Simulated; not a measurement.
# Zr2Zn2N3: results and run times by method

The system is a crystal of composition Zr2Zn2N3. A run at the r²SCAN-D3(BJ) level (7 atoms, 10×10×3 k mesh) needed 9.7 s, on 4 threads of an Arm Neoverse V2. Every run below took under ten seconds.

Cell: 7 atoms, space group P-3m1, edges of 3.220, 3.220 and 10.279 Å, angles of 90°, 90° and 120°, 13.19 Å³ per atom. Single points with forces and stress, run with an electronic-structure code. Settings: a 10×10×3 k mesh; no spin polarisation. Each one ran with 4 threads of an Arm Neoverse V2.

| Method | Basis | Gap (eV) | Pressure (GPa) | Largest force (eV/Å) | Wall time | Notes |
| --- | --- | --- | --- | --- | --- | --- |
| LDA | PAW, 420 eV | none | −12.5 | 0.366 | 1.6 s |  |
| PBE | PAW, 420 eV | none | −2.5 | 0.199 | 1.7 s |  |
| r²SCAN-D3(BJ) | PAW, 500 eV | none | −7.1 | 0.314 | 9.7 s | also bands on a path and fields on a grid |

No ratio to PBE is drawn for r²SCAN-D3(BJ), since the runs differ in settings.

The r²SCAN-D3(BJ) run was launched with `dft run input.yaml --threads 4 --pin off --max-ram 11264MiB --backend cpu --events-out ev --progress --plain --runs-dir out`.

Each time is the wall time of a single run on a shared host, where other jobs can slow it. The program was a development build of December 2026, and later builds may differ in speed. The results hold for the settings shown, and need not be converged.
